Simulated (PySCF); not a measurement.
# What B97-D and PBE0 cost for C5H3FO2

C5H3FO2 (SMILES O=c1cc(F)cco1) has 11 atoms, and is taken here as neutral and with spin multiplicity 1. An NMR calculation at the PBE0/pcSseg-1 level (151 basis functions) needed 10 s in PySCF, on 1 thread of an Arm Neoverse V2. Every run below took under a minute.

Neighbour distances: C–F 1.34 Å, C–O 1.20 to 1.39 Å, C–C 1.35 to 1.45 Å, C–H 1.07 to 1.08 Å. NMR calculations, run with PySCF 2.14.0 (with in-house routines). Settings: density fitting. Each one ran with 1 thread of an Arm Neoverse V2.

| Method | Basis | Mean C shielding (ppm) | Mean H shielding (ppm) | HOMO–LUMO gap (eV) | Wall time | Notes |
| --- | --- | --- | --- | --- | --- | --- |
| B97-D | def2-SVP (127 functions) | 59.6 | 25.41 | 3.65 | 9.3 s | continuum solvent, dimethylsulfoxide; also field gradients and a triplet excitation |
| PBE0 | pcSseg-1 (151 functions) | 43.1 | 25.08 | 5.46 | 10 s |  |

No cost ratio is given, since the runs differ in settings.

Each time is the wall time of a single run on a shared host, where other jobs can slow it. The results hold for the settings shown, and need not be converged.
